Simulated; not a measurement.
# What HF and r²SCAN cost for C2H8SiSn

C2H8SiSn (SMILES C[CH2][SnH]=[SiH2]) has 12 atoms, and is taken here as neutral and with spin multiplicity 1. A run at the r²SCAN-D4/def2-SVP level (112 basis functions) needed 2.2 s, on 2 threads of an Arm Neoverse V2. Every run below took under ten seconds.

Neighbour distances include: Sn–Si 2.55 Å, Sn–C 2.29 Å, C–C 1.52 Å, Sn–H 1.79 Å. Single points, run with an electronic-structure code. Each one ran with 2 threads of an Arm Neoverse V2.
- r²SCAN-D4 (def2-SVP, 112 functions; no search from other starts; core potential): 2.2 s; energy −584.57577 hartree
- HF (STO-3G, 54 functions): 0.48 s; energy −6328.26055 hartree

No cost ratio is given, since the runs differ in settings.

The r²SCAN-D4/def2-SVP run was launched with `dft run input.yaml --threads 2 --pin off --max-ram 4350MiB --events-out events.jsonl --progress --plain --runs-dir runs`.

Times are wall-clock times, each measured once on a shared host, where other jobs can slow it. The program was a development build of December 2026, and later builds may differ in speed. Unless noted, its times include a search for a lower state from other starts. Results belong to these settings; their convergence is not shown here.
